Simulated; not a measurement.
# The cost of calculations on Al12P11O

The system is a supercell of composition Al12P11O. A run at the HSE06 level (24 atoms, 1×1×1 shifted k mesh) finished in 7.9 s, on one NVIDIA H100 GPU and 4 threads of an AMD EPYC 7R13 (Zen 3).

Cell: 24 atoms, edges of 7.736, 7.736 and 11.604 Å, angles of 60°, 20.46 Å³ per atom. Single point with forces, populations and analysis of states, computed with an electronic-structure code. Settings: plane waves to 420 eV with PAW; a 1×1×1 shifted k mesh; spin-polarised; symmetry off. HSE06 took 7.9 s on one NVIDIA H100 GPU and 4 threads of an AMD EPYC 7R13 (Zen 3). Result: gap 1.00 eV, largest force 0.125 eV/Å, net moment 1.00 μB.

At one k point in this cell, the results of HSE06 may be off.

Starting cell: 24 atoms, edges of 7.736, 7.736 and 11.604 Å, angles of 60°, 20.46 Å³ per atom. Its atoms' positions may differ from those above. Relaxation of the atoms, computed with an electronic-structure code. Further output: populations. Settings: plane waves to 420 eV with PAW; a 1×1×1 shifted k mesh; spin-polarised; symmetry off. PBEsol took 11 s on one NVIDIA H100 GPU and 4 threads of an AMD EPYC 7R13 (Zen 3). Result: gap 0.37 eV, net moment 1.00 μB.

The HSE06 run was launched with `dft run in.yaml --threads 4 --pin off --max-ram 42750MiB --runs-dir r --events-out ev --progress --plain --backend cuda --devices 0, --max-vram 37GiB`.

Each time is the wall time of a single run on a shared host, where other jobs can slow it. Other jobs may have used the GPU too. The times of the program are those of a development build of December 2026. With spin, its times can include a search for a lower state. Gaps lie between the cell's highest filled and lowest empty level on the k mesh. The 1×1×1 mesh is coarse, and a denser one would cost more. The results hold for the settings shown, and need not be converged.
